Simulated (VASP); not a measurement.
# Ta6Mo: results and run times by method

The system is a crystal of composition Ta6Mo. A run at the r²SCAN level (7 atoms, 8×8×8 k mesh) needed 16 min in VASP, with 1 MPI rank on an AMD EPYC (Zen 5).

Cell: 7 atoms, space group Fm-3m, edges of 5.813 Å, angles of 60°, 19.84 Å³ per atom. Single points, run with VASP 6.6.1. Settings: an 8×8×8 k mesh; no spin polarisation.

| Method | Basis | Gap (eV) | Pressure (GPa) | Wall time | Hardware | Notes |
| --- | --- | --- | --- | --- | --- | --- |
| PBE | PAW (Mo_sv, Ta_pv), 500 eV | none | 0.1 | 2.6 min | 1 MPI rank, Intel Xeon (Emerald Rapids) |  |
| r²SCAN | PAW (Mo_sv, Ta_pv), 550 eV | none | −1.7 | 16 min | 1 MPI rank, AMD EPYC (Zen 5) | also fields on a grid |

No cost ratio is given, since the runs differ in hardware and settings. The time of r²SCAN includes a first step with PBE, which took 3.8 min.

Each step of the r²SCAN run was launched with `mpirun -np 1 vasp_std > vasp.out`.

Times are wall-clock times, each measured once on a shared host, where other jobs can slow it. The results hold for the settings shown, and need not be converged.
